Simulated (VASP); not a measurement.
# The cost of calculations on ScRu2

The system is a crystal of composition ScRu2. A run at the r²SCAN level (3 atoms, 12×12×18 k mesh) took 11 min in VASP, with 1 MPI rank on an AMD EPYC (Zen 5).

Cell: 3 atoms, space group P6/mmm, edges of 4.660, 4.660 and 2.666 Å, angles of 90°, 90° and 120°, 16.72 Å³ per atom. Single points with forces and stress, computed with VASP 6.6.1. Settings: a 12×12×18 k mesh; no spin polarisation.

| Method | Basis | Gap (eV) | Pressure (GPa) | Wall time | Hardware | Notes |
| --- | --- | --- | --- | --- | --- | --- |
| PBE | PAW (Ru_pv, Sc_sv), 500 eV | none | 0.2 | 1.7 min | 1 MPI rank, Intel Xeon | also fields on a grid |
| r²SCAN | PAW (Ru_pv, Sc_sv), 550 eV | none | −2.7 | 11 min | 1 MPI rank, AMD EPYC (Zen 5) |  |

No cost ratio is given, since the runs differ in hardware and settings. The time of r²SCAN includes a first step with PBE, which took 2.6 min.

Each step of the r²SCAN run was launched with `mpirun -np 1 vasp_std > vasp.out`.

Each time is the wall time of a single run on a host shared with other jobs, which makes it rough. Results belong to these settings; their convergence is not shown here.
